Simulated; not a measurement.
# How long does HSE06 take for Cu12Ge12?

The system is an interface cell of composition Cu12Ge12. A run at the HSE06 level (24 atoms, 4×4×1 k mesh) needed 3.8 min, on 8 threads of an Intel Xeon 6975P-C (Granite Rapids), building on an earlier run. Every run below took under five minutes.

Cell: 24 atoms, edges of 4.001, 4.001 and 25.662 Å, angles of 90°. Single points, computed with an electronic-structure code. Settings: plane waves to 420 eV with PAW; no spin polarisation. Each run used 8 threads of an Intel Xeon 6975P-C (Granite Rapids).
- PBE (8×8×1 mesh): 10 s; no gap
- HSE06 (4×4×1 mesh; started from an earlier run; also fields on a grid): 3.8 min; no gap

No cost ratio is given, since the runs differ in settings.

The HSE06 run was launched with `dft run input.yaml --threads 8 --pin off --max-ram 23552MiB --backend cpu --events-out ev --progress --plain --runs-dir out`.

Times are wall-clock times, each measured once on a host shared with other jobs, which makes it rough. The program was a development build of December 2026, and later builds may differ in speed. The results hold for the settings shown, and need not be converged.
